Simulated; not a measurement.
# CH4B2O at 2 levels of theory: results, times and hardware

CH4B2O has 8 atoms, and is taken here as neutral and with spin multiplicity 1. A geometry optimisation at the PBE0-D4/def2-TZVP level (148 basis functions) took 53 s, on 2 threads of an Intel Xeon Platinum 8259CL (Cascade Lake). Every run below took under a minute.

Neighbour distances at the start include: B–O 1.37 Å, B–C 1.49 to 1.62 Å, B–B 1.57 Å, O–H 0.97 Å. Geometry optimisation, run with an electronic-structure code. Settings: def2-TZVP (148 functions). PBE0-D4 took 53 s on 2 threads of an Intel Xeon Platinum 8259CL (Cascade Lake). Result: energy −165.25927 hartree, dipole 2.52 D.

Neighbour distances at the start include: B–O 1.33 Å, B–C 1.44 to 1.71 Å, B–B 1.44 Å, O–H 0.96 Å. Geometry optimisation, run with an electronic-structure code. Settings: def2-SVP (76 functions). PBE-D4 took 9.5 s on 2 threads of an Intel Xeon Platinum 8259CL (Cascade Lake). Result: energy −165.05643 hartree, dipole 2.84 D.

The PBE0-D4/def2-TZVP run was launched with `dft run in.yaml --threads 2 --pin off --events-out ev --progress --plain --max-ram 4352MiB`.

Each time is the wall time of a single run on a host shared with other jobs, which makes it rough. The times of the program are those of a development build of December 2026. Unless noted, its times include a search for a lower state from other starts. The results hold for the settings shown, and need not be converged.
